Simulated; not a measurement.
# What PBE and r²SCAN cost for CaF3

The system is a crystal of composition CaF3. A relaxation of cell and atoms at the r²SCAN level (4 atoms, 14×14×14 k mesh) finished in 86 s, on 1 thread of an Intel Xeon 6975P-C (Granite Rapids). Every run below took under five minutes.

Starting cell: 4 atoms, space group Pm-3m, edges of 3.584 Å, angles of 90°, 11.51 Å³ per atom. Relaxations of cell and atoms, run with an electronic-structure code. Further output: populations. Settings: a 14×14×14 k mesh; spin-polarised. Hardware for each run: 1 thread of an Intel Xeon 6975P-C (Granite Rapids).

| Method | Basis | Relaxed volume (Å³/atom) | Gap (eV) | Net moment (μB) | Wall time | Notes |
| --- | --- | --- | --- | --- | --- | --- |
| PBE | PAW, 420 eV | 11.71 | none | 1.00 | 38 s | also fields on a grid |
| r²SCAN | PAW, 500 eV | 11.09 | none | 1.00 | 86 s |  |

No ratio is drawn from the two times, since the runs differ in settings.

The r²SCAN run was launched with `dft run input.yaml --threads 1 --pin off --max-ram 3072MiB --backend cpu --events-out ev --progress --plain --runs-dir out`.

Each time is the wall time of a single run on a host shared with other jobs, which makes it rough. The program was a development build of December 2026, and later builds may differ in speed. With spin, its times can include a search for a lower state. Some runs may not have reached the lowest state. The results hold for the settings shown, and need not be converged.
